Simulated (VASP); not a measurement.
# What PBE and HSE06 cost for BeLa

The system is a crystal of composition BeLa. A run at the HSE06 level (2 atoms, 3×3×3 k mesh) finished in 3.1 min in VASP, with 1 MPI rank on an Intel Xeon Platinum 8259CL (Cascade Lake). Every run below took under five minutes.

Cell: 2 atoms, space group Pm-3m, edges of 3.580 Å, angles of 90°, 22.95 Å³ per atom. Single points, computed with VASP 6.6.1. Settings: no spin polarisation.
- PBE (plane waves to 600 eV with PAW (Be, La); 9×9×9 mesh): 25 s with 1 MPI rank on an Intel Xeon Platinum 8481C (Sapphire Rapids); no gap, pressure 0.9 GPa
- HSE06 (plane waves to 520 eV with PAW (Be, La); 3×3×3 mesh): 3.1 min with 1 MPI rank on an Intel Xeon Platinum 8259CL (Cascade Lake); no gap, pressure −2.9 GPa

No ratio is drawn from the two times, since the runs differ in hardware and settings. The time of HSE06 includes a first step with PBE, which took 14 s.

Each step of the HSE06 run was launched with `mpirun -np 1 vasp_std > vasp.out`.

Times are wall-clock times, each measured once on a shared host, where other jobs can slow it. The 3×3×3 mesh is coarse, and a denser one would cost more. The results hold for the settings shown, and need not be converged.
